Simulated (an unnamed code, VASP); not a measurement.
K2LiSiO3: results and run times by method

The system is a crystal of composition K2LiSiO3. A run at the r²SCAN level (14 atoms, 5×5×4 k mesh) needed 74 s in the unnamed code, on 1 thread of an Intel Xeon 6975P-C (Granite Rapids), building on an earlier run.

Cell: 14 atoms, space group C2, edges of 5.523, 5.523 and 7.617 Å, angles of 79.7°, 79.7° and 69.5°, 15.18 Å³ per atom. Single point with forces, stress and fields on a grid, computed with VASP 6.6.1. Settings: plane waves to 750 eV with PAW (K_sv, Li_sv, O, Si); a 5×5×4 k mesh; no spin polarisation. LDA result: no gap, pressure 20.5 GPa, largest force 10.060 eV/Å.

The forces show that the atoms are well away from equilibrium.

Another cell: 14 atoms, space group C2, edges of 5.402, 5.402 and 7.450 Å, angles of 79.7°, 79.7° and 69.5°, 14.20 Å³ per atom. Single point with forces, stress, bands on a path, DOS, populations and fields on a grid, run with the unnamed code. Settings: plane waves to 500 eV with PAW; a 5×5×4 k mesh; no spin polarisation; started from an earlier run. r²SCAN took 74 s on 1 thread of an Intel Xeon 6975P-C (Granite Rapids). Result: no gap, pressure 34.3 GPa, largest force 13.489 eV/Å.

The forces show that the atoms are well away from equilibrium.

The r²SCAN run was launched with:
    dft run input.yaml --threads 1 --pin off --max-ram 2560MiB --backend cpu --events-out ev --progress --plain --runs-dir out

Times are wall-clock times, each measured once on a shared host, where other jobs can slow it. The unnamed code was a development build of December 2026, and later builds may differ in speed. The results hold for the settings shown, and need not be converged.
